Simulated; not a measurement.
# SnSi2H8O2 at 3 levels of theory: results, times and hardware

SnSi2H8O2 (SMILES O[SiH2]O[SiH2][SnH3]) has 13 atoms, and is taken here as neutral and with spin multiplicity 1. A run at the CCSD(T)/def2-SVP level (130 basis functions) needed 34 s, on 2 threads of an Arm Neoverse V2.

Neighbour distances include: Sn–Si 2.58 Å, Si–O 1.65 to 1.66 Å, Sn–H 1.71 to 1.72 Å, Si–H 1.48 to 1.50 Å. Single points, run with an electronic-structure code. Settings: core potential. Each run used 2 threads of an Arm Neoverse V2.
- MP2 (def2-TZVPP, 308 functions; 16 frozen orbitals): 13 s; energy −946.88239 hartree, correlation energy −1.05847 hartree
- CCSD(T) (def2-SVP, 130 functions; 16 frozen orbitals): 34 s; energy −946.16265 hartree, correlation energy −0.76221 hartree

No cost ratio is given, since the runs differ in settings.

Another geometry was used too. Neighbour distances include: Sn–Si 2.51 Å, Si–O 1.60 to 1.63 Å, Sn–H 1.67 to 1.68 Å, Si–H 1.45 to 1.46 Å. Single point, run with an electronic-structure code. Settings: def2-SVP (130 functions); no search from other starts; core potential. r²SCAN-D4 took 2.7 s on 2 threads of an Arm Neoverse V2. Result: energy −948.27290 hartree, HOMO–LUMO gap 5.95 eV.

The CCSD(T)/def2-SVP run was launched with `dft run input.yaml --threads 2 --pin off --max-ram 6090MiB --events-out events.jsonl --progress --plain --runs-dir runs`.

Each time is the wall time of a single run on a shared host, where other jobs can slow it. The program was a development build of December 2026, and later builds may differ in speed. Unless noted, its times include a search for a lower state from other starts. Results belong to these settings; their convergence is not shown here.
